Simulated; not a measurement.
# Al4Si: results and run times by method

Al4Si has 5 atoms, and is taken here with a charge of +1 and with spin multiplicity 2. A run at the PBE0-D4/def2-TZVP level (185 basis functions) finished in 19 s, on 4 threads of an Arm Neoverse V1. Every run below took under a minute.

Neighbour distances: Al–Si 2.37 to 2.87 Å, Al–Al 2.53 to 2.79 Å. Single points, run with an electronic-structure code. Settings: def2-TZVP (185 functions); unrestricted; no search from other starts. Each run used 4 threads of an Arm Neoverse V1.

| Method | Energy (hartree) | Wall time | Notes |
| --- | --- | --- | --- |
| PBE-D4 | −1258.28587 | 4.7 s | started from an earlier run |
| r²SCAN-D4 | −1258.80486 | 26 s | started from an earlier run |
| PBE0-D4 | −1258.37413 | 19 s |  |

No ratio to PBE-D4 is drawn for r²SCAN-D4 or PBE0-D4, because of different settings or a start from an earlier run.

The PBE0-D4 run was launched with `dft run in.yaml --threads 4 --pin off --events-out ev --progress --plain --max-ram 4787MiB`.

Each time is the wall time of a single run on a host shared with other jobs, which makes it rough. The program was a development build of December 2026, and later builds may differ in speed. The results hold for the settings shown, and need not be converged.
